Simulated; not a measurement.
How long does CCSD(T) take for SnSiH7Cl?

SnSiH7Cl has 10 atoms, and is taken here as neutral and with spin multiplicity 1. A run at the CCSD(T)/def2-TZVPP level (232 basis functions) needed 86 s, on 4 threads of an Arm Neoverse V2.

Neighbour distances: Sn–Si 2.56 Å, Sn–H 1.70 to 1.71 Å, Cl–H 1.28 Å, Si–H 1.49 Å. No bond of normal length joins SnSiH6 and HCl, which come within 2.00 Å. The geometry need not be a minimum. Single points, computed with an electronic-structure code. Settings: core potential. Hardware for each run: 4 threads of an Arm Neoverse V2.

Method     Basis                       Energy (hartree)  Correlation energy (hartree)  HOMO–LUMO gap (eV)  Wall time  Notes
LDA        def2-TZVPP (232 functions)  −965.13368        –                             –                   0.90 s
PBE-D4     def2-TZVPP (232 functions)  −967.84537        –                             –                   1.4 s
B97M-V     def2-TZVPP (232 functions)  −968.01299        –                             –                   6.5 s
r²SCAN-D4  def2-TZVPP (232 functions)  −968.21864        –                             –                   2.9 s
B3LYP-D4   def2-TZVPP (232 functions)  −968.33276        –                             –                   2.0 s
PBE0-D4    def2-TZVPP (232 functions)  −967.92981        –                             7.96                2.2 s
ωB97M-V    def2-TZVPP (232 functions)  −968.07775        –                             –                   6.5 s
PBE-QIDH   def2-TZVPP (232 functions)  −967.56051        –                             –                   3.9 s      14 frozen orbitals
MP2        def2-QZVPP (432 functions)  −966.80696        −0.92447                      –                   12 s       14 frozen orbitals
RPA@PBE    def2-TZVPP (232 functions)  −966.95864        −1.15107                      –                   3.5 s      14 frozen orbitals
CCSD(T)    def2-TZVPP (232 functions)  −966.61876        −0.76011                      –                   86 s       14 frozen orbitals

On like hardware and at like settings, PBE-QIDH/def2-TZVPP took about 2.7 times as long as PBE-D4/def2-TZVPP, RPA@PBE/def2-TZVPP about 2.4 times and CCSD(T)/def2-TZVPP about 59 times. No ratio to PBE-D4/def2-TZVPP is drawn for MP2/def2-QZVPP, since the runs differ in settings.

The CCSD(T)/def2-TZVPP run was launched with:
    dft run in.yaml --threads 4 --pin off --events-out ev --progress --plain --max-ram 9574MiB

Times are wall-clock times, each measured once on a host shared with other jobs, which makes it rough. The program was a development build of December 2026, and later builds may differ in speed. Unless noted, its times include a search for a lower state from other starts. The results hold for the settings shown, and need not be converged.
